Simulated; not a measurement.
# Timings for CrP4: PBE and r²SCAN

The system is a crystal of composition CrP4. A relaxation of cell and atoms at the r²SCAN level (10 atoms, 8×8×8 k mesh) took 2.4 min, on 4 threads of an Arm Neoverse V2. Every run below took under ten minutes.

Starting cell: 10 atoms, space group C2/c, edges of 5.941, 5.941 and 5.725 Å, angles of 98.8°, 98.8° and 128.4°, 14.83 Å³ per atom. Relaxations of cell and atoms, computed with an electronic-structure code. Settings: an 8×8×8 k mesh; no spin polarisation.
- PBE (plane waves to 420 eV with PAW): 6.7 min on 1 thread of an Arm Neoverse V1; relaxed volume 15.00 Å³/atom, no gap
- r²SCAN (plane waves to 500 eV with PAW): 2.4 min on 4 threads of an Arm Neoverse V2; relaxed volume 14.87 Å³/atom, no gap

No cost ratio is given, since the runs differ in hardware and settings.

The r²SCAN run was launched with `dft run input.yaml --threads 4 --pin off --max-ram 8192MiB --backend cpu --events-out ev --progress --plain --runs-dir out`.

Each time is the wall time of a single run on a shared host, where other jobs can slow it. The program was a development build of December 2026, and later builds may differ in speed. The results hold for the settings shown, and need not be converged.
